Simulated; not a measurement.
# The cost of calculations on CH8ClGeNSi

CH8ClGeNSi (SMILES C[N]([GeH3])[SiH2]Cl) has 13 atoms, and is taken here as neutral and with spin multiplicity 1. A run at the CCSD(T)/def2-SVP level (136 basis functions) finished in 15 s, on 4 threads of an Arm Neoverse V2. Every run below took under a minute.

Neighbour distances include: Ge–N 1.85 Å, Si–Cl 2.07 Å, Si–N 1.70 Å, C–N 1.46 Å. Single points, computed with an electronic-structure code. Each run used 4 threads of an Arm Neoverse V2.

| Method | Basis | Energy (hartree) | Correlation energy (hartree) | HOMO–LUMO gap (eV) | Dipole (D) | Wall time | Notes |
| --- | --- | --- | --- | --- | --- | --- | --- |
| LDA | def2-TZVPP (306 functions) | −2917.82604 | – | 5.09 | – | 1.9 s |  |
| BLYP-D4 | def2-TZVPP (306 functions) | −2924.51773 | – | 5.30 | – | 3.3 s |  |
| B97M-V | def2-TZVPP (306 functions) | −2923.91444 | – | 5.85 | – | 15 s |  |
| r²SCAN-D4 | def2-TZVPP (306 functions) | −2924.37997 | – | 5.87 | 2.11 | 8.0 s | also forces |
| BHLYP-D4 | def2-TZVPP (306 functions) | −2924.43903 | – | 9.53 | – | 6.5 s |  |
| HSE06-D4 | def2-TZVPP (306 functions) | −2923.83678 | – | 6.66 | – | 6.5 s |  |
| PBE0-D4 | def2-TZVPP (306 functions) | −2923.85713 | – | 7.43 | – | 5.5 s |  |
| B2PLYP | def2-TZVPP (306 functions) | −2923.79580 | – | – | – | 10 s | 21 frozen orbitals |
| MP2 | def2-TZVPP (306 functions) | −2921.87928 | −0.96403 | – | – | 6.0 s | 21 frozen orbitals |
| RPA@PBE | def2-TZVPP (306 functions) | −2922.44724 | −1.61247 | – | – | 8.5 s | 21 frozen orbitals |
| CCSD(T) | def2-SVP (136 functions) | −2921.13556 | −0.85864 | – | – | 15 s | 21 frozen orbitals |

On like hardware and at like settings, B2PLYP/def2-TZVPP took about 5.3 times as long as LDA/def2-TZVPP, MP2/def2-TZVPP about 3.2 times and RPA@PBE/def2-TZVPP about 4.5 times. No ratio to LDA/def2-TZVPP is drawn for r²SCAN-D4/def2-TZVPP or CCSD(T)/def2-SVP, since the runs differ in settings.

The CCSD(T)/def2-SVP run was launched with `dft run in.yaml --threads 4 --pin off --events-out ev --progress --plain --max-ram 11315MiB`.

Each time is the wall time of a single run on a host shared with other jobs, which makes it rough. The times of the program are those of a development build of December 2026. Unless noted, its times include a search for a lower state from other starts. Results belong to these settings; their convergence is not shown here.
